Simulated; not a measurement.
Au2Si at 8 levels of theory: results, times and hardware

Au2Si has 3 atoms, and is taken here as neutral and with spin multiplicity 3, which need not be its ground state. A run at the RPA@PBE/def2-TZVP level (117 basis functions) finished in 2.5 s, on 4 threads of an Arm Neoverse V2, building on an earlier run.

Neighbour distances: Au–Si 2.26 Å. Single points, computed with an electronic-structure code. Settings: def2-TZVP (117 functions); unrestricted; core potential; started from an earlier run. Hardware for each run: 4 threads of an Arm Neoverse V2.

Method     Energy (hartree)  Correlation energy (hartree)  Wall time  Notes
PBE-D4     −560.91813        –                             1.4 s      no search from other starts
r²SCAN-D4  −561.06481        –                             3.5 s      no search from other starts
HF         −558.51096        –                             0.85 s     no search from other starts
LC-ωPBE    −560.87245        –                             1.9 s      no search from other starts
PBE0-D4    −560.83809        –                             2.6 s
ωB97M-V    −560.75418        –                             6.5 s      no search from other starts
B2PLYP     −560.45369        –                             2.8 s      5 frozen orbitals; no search from other starts
RPA@PBE    −559.71139        −1.26421                      2.5 s      5 frozen orbitals; no search from other starts

No ratio to PBE-D4 is drawn for the higher levels, because of different settings or a start from an earlier run.

The RPA@PBE run was launched with:
    dft run in.yaml --threads 4 --pin off --events-out ev --progress --plain --max-ram 3916MiB

Each time is the wall time of a single run on a host shared with other jobs, which makes it rough. The times of the program are those of a development build of December 2026. Unless noted, its times include a search for a lower state from other starts. The results hold for the settings shown, and need not be converged.
